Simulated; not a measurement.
# The cost of calculations on C4H12O5W

C4H12O5W has 22 atoms, and is taken here as neutral and with spin multiplicity 1. A run at the RPA@PBE/def2-SVP level (218 basis functions) took 11 s, on 4 threads of an Arm Neoverse V2, building on an earlier run.

Neighbour distances: W–O 1.72 to 1.93 Å, C–O 1.40 to 1.41 Å, C–H 1.11 to 1.12 Å. Single points, run with an electronic-structure code. Settings: no search from other starts; core potential; started from an earlier run. Hardware for each run: 4 threads of an Arm Neoverse V2.
- PBE-D4 (def2-SVP, 218 functions): 3.6 s; energy −602.09216 hartree, HOMO–LUMO gap 3.61 eV
- r²SCAN-D4 (def2-TZVP, 391 functions): 12 s; energy −603.04006 hartree, HOMO–LUMO gap 3.99 eV
- HSE06-D4 (def2-TZVP, 391 functions): 13 s; energy −602.63380 hartree, HOMO–LUMO gap 5.07 eV
- PBE0-D4 (def2-SVP, 218 functions): 6.0 s; energy −602.02558 hartree, HOMO–LUMO gap 5.80 eV
- MP2 (def2-SVP, 218 functions; 9 frozen orbitals): 4.6 s; energy −600.74308 hartree, correlation energy −1.91212 hartree
- RPA@PBE (def2-SVP, 218 functions; 9 frozen orbitals): 11 s; energy −601.56985 hartree, correlation energy −2.87882 hartree

No ratio to PBE-D4/def2-SVP is drawn for the higher levels, because of different settings or a start from an earlier run.

The RPA@PBE/def2-SVP run was launched with `dft run in.yaml --threads 4 --pin off --events-out ev --progress --plain --max-ram 6963MiB`.

Times are wall-clock times, each measured once on a host shared with other jobs, which makes it rough. The times of the program are those of a development build of December 2026. The results hold for the settings shown, and need not be converged.
